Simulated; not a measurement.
# CHLi2N: results and run times by method

CHLi2N has 5 atoms, and is taken here as neutral and with spin multiplicity 1. A run at the CCSD(T)/def2-TZVPP level (114 basis functions) took 5.4 s, on 1 thread of an Intel Xeon 6975P-C (Granite Rapids). Every run below took under ten seconds.

Neighbour distances include: C–N 1.18 Å, Li–N 1.97 Å, Li–C 2.06 to 2.31 Å, Li–Li 2.62 Å. Single points, computed with an electronic-structure code. Hardware for each run: 1 thread of an Intel Xeon 6975P-C (Granite Rapids).
- PBE0 (def2-TZVPD, 117 functions; also forces): 1.5 s; energy −108.41573 hartree, HOMO–LUMO gap 6.26 eV, dipole 2.60 D
- CCSD(T) (def2-TZVPP, 114 functions; 2 frozen orbitals): 5.4 s; energy −108.35566 hartree, correlation energy −0.47249 hartree

No ratio is drawn from the two times, since the runs differ in settings.

Another geometry was used too. Neighbour distances include: C–N 1.16 Å, Li–N 1.90 Å, Li–C 2.03 to 2.35 Å, Li–Li 2.52 Å. Single point, computed with an electronic-structure code. Settings: def2-SVP (51 functions); no search from other starts. r²SCAN-D4 took 0.70 s on 1 thread of an Intel Xeon 6975P-C (Granite Rapids). Result: energy −108.38006 hartree, HOMO–LUMO gap 5.96 eV.

The CCSD(T)/def2-TZVPP run was launched with `dft run input.yaml --threads 1 --pin off --max-ram 2610MiB --events-out events.jsonl --progress --plain --runs-dir runs`.

Each time is the wall time of a single run on a shared host, where other jobs can slow it. The program was a development build of December 2026, and later builds may differ in speed. Unless noted, its times include a search for a lower state from other starts. The results hold for the settings shown, and need not be converged.
